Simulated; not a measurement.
# Hf32PO62 at 2 levels of theory: results, times and hardware

The system is a supercell of composition Hf32PO62 with a charge of +2 per cell. A run at the HSE06 level (95 atoms, 1×1×1 shifted k mesh) needed 1.7 min, on one NVIDIA GB200 GPU and 8 threads of an Arm Neoverse V2. Every run below took under five minutes.

Cell: 95 atoms, edges of 10.192, 10.353 and 10.541 Å, angles of 90°, 99.6° and 90°, 11.54 Å³ per atom. Single points with forces, populations and analysis of states, run with an electronic-structure code. Settings: a 1×1×1 shifted k mesh; spin-polarised; symmetry off. Each run used one NVIDIA GB200 GPU and 8 threads of an Arm Neoverse V2.

| Method | Basis | Gap (eV) | Largest force (eV/Å) | Net moment (μB) | Wall time |
| --- | --- | --- | --- | --- | --- |
| r²SCAN | PAW, 500 eV | 1.45 | 0.285 | 1.00 | 9.4 s |
| HSE06 | PAW, 420 eV | 2.15 | 0.231 | 1.00 | 1.7 min |

No ratio is drawn from the two times, since the runs differ in settings.

The HSE06 run was launched with `dft run in.yaml --threads 8 --pin off --max-ram 118750MiB --runs-dir r --events-out ev --progress --plain --backend cuda --devices 0, --max-vram 170GiB`.

Times are wall-clock times, each measured once on a shared host, where other jobs can slow it. Other jobs may have used the GPU too. The times of the program are those of a development build of December 2026. With spin, its times can include a search for a lower state. Gaps lie between the cell's highest filled and lowest empty level on the k mesh. The results hold for the settings shown, and need not be converged.
